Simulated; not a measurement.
# Timings for C2H9GaSi: LDA, CCSD(T) and more

C2H9GaSi (SMILES [CH3][GaH][CH2][SiH3]) has 13 atoms, and is taken here as neutral and with spin multiplicity 1. A run at the CCSD(T)/def2-TZVPP level (278 basis functions) needed 2.0 min, on 4 threads of an Intel Xeon Platinum 8581C (Emerald Rapids).

Neighbour distances include: Ga–C 1.97 Å, Si–C 1.86 Å, Ga–H 1.58 Å, Si–H 1.49 Å. Single points, computed with an electronic-structure code. Each run used 4 threads of an Intel Xeon Platinum 8581C (Emerald Rapids).

| Method | Basis | Energy (hartree) | Correlation energy (hartree) | HOMO–LUMO gap (eV) | Dipole (D) | Wall time | Notes |
| --- | --- | --- | --- | --- | --- | --- | --- |
| LDA | def2-TZVPP (278 functions) | −2291.01100 | – | 4.42 | – | 1.3 s |  |
| revPBE-D4 | def2-TZVPP (278 functions) | −2295.80609 | – | 4.65 | – | 1.7 s |  |
| B97M-V | def2-TZVPP (278 functions) | −2295.56891 | – | 4.94 | – | 6.0 s |  |
| r²SCAN-D4 | def2-TZVPP (278 functions) | −2295.91934 | – | 5.08 | 1.13 | 3.7 s | also forces |
| HSE06-D4 | def2-TZVPP (278 functions) | −2295.52173 | – | 5.78 | – | 3.0 s |  |
| LC-ωPBE | def2-TZVPP (278 functions) | −2295.62406 | – | 11.30 | – | 2.4 s |  |
| PBE0-D4 | def2-TZVPP (278 functions) | −2295.53532 | – | 6.55 | – | 2.9 s |  |
| B2PLYP | def2-TZVPP (278 functions) | −2295.43776 | – | – | – | 4.8 s | 16 frozen orbitals |
| MP2 | def2-QZVPP (543 functions) | −2294.24927 | −1.00262 | – | – | 22 s | 16 frozen orbitals |
| RPA@PBE | def2-TZVPP (278 functions) | −2294.37772 | −1.24870 | – | – | 4.4 s | 16 frozen orbitals |
| CCSD(T) | def2-TZVPP (278 functions) | −2293.99406 | −0.80065 | – | – | 2.0 min | 16 frozen orbitals |

With matching settings and hardware, B2PLYP/def2-TZVPP took about 3.8 times as long as LDA/def2-TZVPP, RPA@PBE/def2-TZVPP about 3.5 times and CCSD(T)/def2-TZVPP about 95 times. No ratio to LDA/def2-TZVPP is drawn for r²SCAN-D4/def2-TZVPP or MP2/def2-QZVPP, since the runs differ in settings.

The CCSD(T)/def2-TZVPP run was launched with `dft run in.yaml --threads 4 --pin off --events-out ev --progress --plain --max-ram 10444MiB`.

Each time is the wall time of a single run on a host shared with other jobs, which makes it rough. The program was a development build of December 2026, and later builds may differ in speed. Unless noted, its times include a search for a lower state from other starts. The results hold for the settings shown, and need not be converged.
